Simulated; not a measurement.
# The cost of calculations on CH2B2BrLi

CH2B2BrLi has 7 atoms, and is taken here as neutral and with spin multiplicity 1. A run at the r²SCAN-D4/def2-SVP level (93 basis functions) finished in 1.6 s, on 1 thread of an Intel Xeon 6975P-C (Granite Rapids). Every run below took under ten seconds.

Neighbour distances include: B–Br 1.97 Å, Li–Br 2.60 Å, B–C 1.36 Å, B–B 1.58 Å. Single points, run with an electronic-structure code. Each run used 1 thread of an Intel Xeon 6975P-C (Granite Rapids).

| Method | Basis | Energy (hartree) | Wall time | Notes |
| --- | --- | --- | --- | --- |
| r²SCAN-D4 | def2-SVP (93 functions) | −2670.21898 | 1.6 s | no search from other starts |
| HF | STO-3G (40 functions) | −2639.30047 | 0.22 s |  |

No cost ratio is given, since the runs differ in settings.

The r²SCAN-D4/def2-SVP run was launched with `dft run input.yaml --threads 1 --pin off --max-ram 2610MiB --events-out events.jsonl --progress --plain --runs-dir runs`.

Times are wall-clock times, each measured once on a shared host, where other jobs can slow it. The program was a development build of December 2026, and later builds may differ in speed. Unless noted, its times include a search for a lower state from other starts. Results belong to these settings; their convergence is not shown here.
